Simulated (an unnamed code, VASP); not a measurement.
# LiTi12: LDA and r²SCAN

The system is a supercell of composition LiTi12. A relaxation of the atoms at the r²SCAN level (13 atoms, 3×2×4 k mesh) finished in 2.2 min in the unnamed code, on 4 threads of an Intel Xeon Platinum 8259CL (Cascade Lake).

Starting cell: 13 atoms, edges of 5.900, 8.850 and 4.685 Å, angles of 90°, 90° and 120°, 16.30 Å³ per atom. Relaxation of the atoms, run with the unnamed code. Settings: plane waves to 500 eV with PAW; a 3×2×4 k mesh; no spin polarisation. r²SCAN took 2.2 min on 4 threads of an Intel Xeon Platinum 8259CL (Cascade Lake). Result: no gap.

Starting cell: 13 atoms, edges of 5.900, 8.850 and 4.685 Å, angles of 90°, 90° and 120°, 16.30 Å³ per atom. Its atoms' positions may differ from those above. Relaxation of the atoms, computed with VASP 6.6.1. Settings: plane waves to 520 eV with PAW (Li_sv, Ti_sv); a 3×2×4 k mesh; no spin polarisation; LDA. Result: no gap.

A busy host probably lengthened the run of LDA.

The r²SCAN run was launched with `dft run input.yaml --threads 4 --pin off --max-ram 10240MiB --backend cpu --events-out ev --progress --plain --runs-dir out`.

Times are wall-clock times, each measured once on a host shared with other jobs, which makes it rough. The unnamed code was a development build of December 2026, and later builds may differ in speed. Results belong to these settings; their convergence is not shown here.
